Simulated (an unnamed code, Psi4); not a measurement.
How long does B3LYP take for CH7BN?

CH7BN has 10 atoms, and is taken here as neutral and with spin multiplicity 2. A run at the B3LYP/def2-TZVP level (135 basis functions) took 3.9 s in the unnamed code, on 1 thread of an Arm Neoverse V2.

Neighbour distances include: C–N 1.48 Å, B–N 1.60 Å, N–H 1.02 Å, C–H 1.10 Å. Single points, computed with the unnamed code. Settings: def2-TZVP (135 functions); unrestricted. Each run used 1 thread of an Arm Neoverse V2.

Method  Energy (hartree)  Wall time
PBE     −121.71849        4.2 s
B3LYP   −121.90817        3.9 s

No cost ratio is given, since the runs differ in settings.

Another geometry was used too. Neighbour distances include: C–N 1.47 Å, B–N 1.63 Å, N–H 1.02 Å, C–H 1.09 Å. Single point, computed with Psi4 1.11. Settings: def2-SVP (77 functions); unrestricted; density fitting; r²SCAN-D4. Result: energy −121.67847 hartree, dipole 5.69 D.

The B3LYP/def2-TZVP run was launched with:
    dft run in.yaml --threads 1 --pin off --max-ram 3480MiB --events-out events.jsonl --progress --plain --runs-dir runs

Each time is the wall time of a single run on a shared host, where other jobs can slow it. The unnamed code was a development build of December 2026, and later builds may differ in speed. Unless noted, its times include a search for a lower state from other starts. Results belong to these settings; their convergence is not shown here.
